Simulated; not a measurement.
The cost of calculations on CH4GaSi

CH4GaSi (SMILES C[SiH+][Ga]) has 7 atoms, and is taken here with a charge of +1 and with spin multiplicity 3, which need not be its ground state. A run at the r²SCAN-D4/def2-SVP level (84 basis functions) needed 2.3 s, on 1 thread of an Intel Xeon 6975P-C (Granite Rapids). Every run below took under ten seconds.

Neighbour distances: Ga–Si 2.71 Å, Si–C 1.94 Å, Si–H 1.48 Å, C–H 1.09 Å. Single points, run with an electronic-structure code. Settings: unrestricted. Hardware for each run: 1 thread of an Intel Xeon 6975P-C (Granite Rapids).

Method     Basis                    Energy (hartree)  Wall time  Notes
r²SCAN-D4  def2-SVP (84 functions)  −2254.09479       2.3 s      no search from other starts
HF         STO-3G (36 functions)    −2226.10166       3.3 s

No ratio is drawn from the two times, since the runs differ in settings.

The r²SCAN-D4/def2-SVP run was launched with:
    dft run input.yaml --threads 1 --pin off --max-ram 2610MiB --events-out events.jsonl --progress --plain --runs-dir runs

Each time is the wall time of a single run on a host shared with other jobs, which makes it rough. The program was a development build of December 2026, and later builds may differ in speed. Unless noted, its times include a search for a lower state from other starts. Results belong to these settings; their convergence is not shown here.
